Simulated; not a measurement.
What PBE and r²SCAN cost for LiSr3

The system is a crystal of composition LiSr3. A relaxation of cell and atoms at the r²SCAN level (8 atoms, 6×6×6 k mesh) took 4.0 min, on 1 thread of an Arm Neoverse V2. Every run below took under five minutes.

Starting cell: 8 atoms, space group Pm-3n, edges of 7.098 Å, angles of 90°, 44.70 Å³ per atom. Relaxations of cell and atoms, computed with an electronic-structure code. Settings: a 6×6×6 k mesh; no spin polarisation.

Method  Basis        Relaxed volume (Å³/atom)  Gap (eV)  Wall time  Hardware                                             Notes
PBE     PAW, 420 eV  48.05                     none      97 s       1 thread, Intel Xeon Platinum 8259CL (Cascade Lake)
r²SCAN  PAW, 500 eV  49.43                     none      4.0 min    1 thread, Arm Neoverse V2                            also fields on a grid

No ratio is drawn from the two times, since the runs differ in hardware and settings.

The r²SCAN run was launched with:
    dft run input.yaml --threads 1 --pin off --max-ram 3072MiB --backend cpu --events-out ev --progress --plain --runs-dir out

Each time is the wall time of a single run on a shared host, where other jobs can slow it. The times of the program are those of a development build of December 2026. Results belong to these settings; their convergence is not shown here.
